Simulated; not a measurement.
# How long does CCSD(T) take for C2H10P2Si2?

C2H10P2Si2 (SMILES C[SiH]1P[SiH](C)P1) has 16 atoms, and is taken here as neutral and with spin multiplicity 1. A run at the CCSD(T)/def2-SVP level (150 basis functions) finished in 14 s, on 4 threads of an Intel Xeon Platinum 8259CL (Cascade Lake). Every run below took under a minute.

Neighbour distances include: Si–P 2.30 Å, Si–C 1.89 Å, P–H 1.44 to 1.45 Å, Si–H 1.51 Å. Single points, computed with an electronic-structure code. Hardware for each run: 4 threads of an Intel Xeon Platinum 8259CL (Cascade Lake).
- MP2 (def2-TZVPP, 370 functions; 22 frozen orbitals): 11 s; energy −1341.92889 hartree, correlation energy −0.90970 hartree
- CCSD(T) (def2-SVP, 150 functions; 22 frozen orbitals): 14 s; energy −1341.32966 hartree, correlation energy −0.84019 hartree

No cost ratio is given, since the runs differ in settings.

Another geometry was used too. Neighbour distances include: Si–P 2.27 to 2.28 Å, Si–C 1.90 Å, P–H 1.38 Å, Si–H 1.47 Å. Single point, run with an electronic-structure code. Settings: def2-SVP (150 functions); no search from other starts. r²SCAN-D4 took 2.2 s on 4 threads of an Intel Xeon Platinum 8259CL (Cascade Lake). Result: energy −1343.37028 hartree.

The CCSD(T)/def2-SVP run was launched with `dft run input.yaml --threads 4 --pin off --max-ram 7830MiB --events-out events.jsonl --progress --plain --runs-dir runs`.

Each time is the wall time of a single run on a shared host, where other jobs can slow it. The program was a development build of December 2026, and later builds may differ in speed. Unless noted, its times include a search for a lower state from other starts. Results belong to these settings; their convergence is not shown here.
